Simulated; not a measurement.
# TaNHF3 at 3 levels of theory: results, times and hardware

TaNHF3 has 6 atoms, and is taken here with a charge of −1 and with spin multiplicity 2. A run at the PBE-QIDH/def2-mTZVP level (115 basis functions) took 68 s, on 4 threads of an Arm Neoverse V1.

Neighbour distances: Ta–F 1.87 Å, Ta–N 1.75 Å, N–H 1.01 Å. Single points with forces, run with an electronic-structure code. Settings: unrestricted; core potential. Each run used 4 threads of an Arm Neoverse V1.
- B97M-V (def2-mTZVPP, 137 functions): 38 s; energy −412.14749 hartree
- CAM-B3LYP (def2-mTZVPP, 137 functions): 28 s; energy −412.12176 hartree
- PBE-QIDH (def2-mTZVP, 115 functions; 4 frozen orbitals): 68 s; energy −411.62270 hartree

No ratio to B97M-V/def2-mTZVPP is drawn for CAM-B3LYP/def2-mTZVPP or PBE-QIDH/def2-mTZVP, since the runs differ in settings.

The PBE-QIDH/def2-mTZVP run was launched with `dft run in.yaml --threads 4 --pin off --events-out ev --progress --plain --max-ram 10444MiB`.

Times are wall-clock times, each measured once on a host shared with other jobs, which makes it rough. The program was a development build of December 2026, and later builds may differ in speed. Unless noted, its times include a search for a lower state from other starts. Results belong to these settings; their convergence is not shown here.
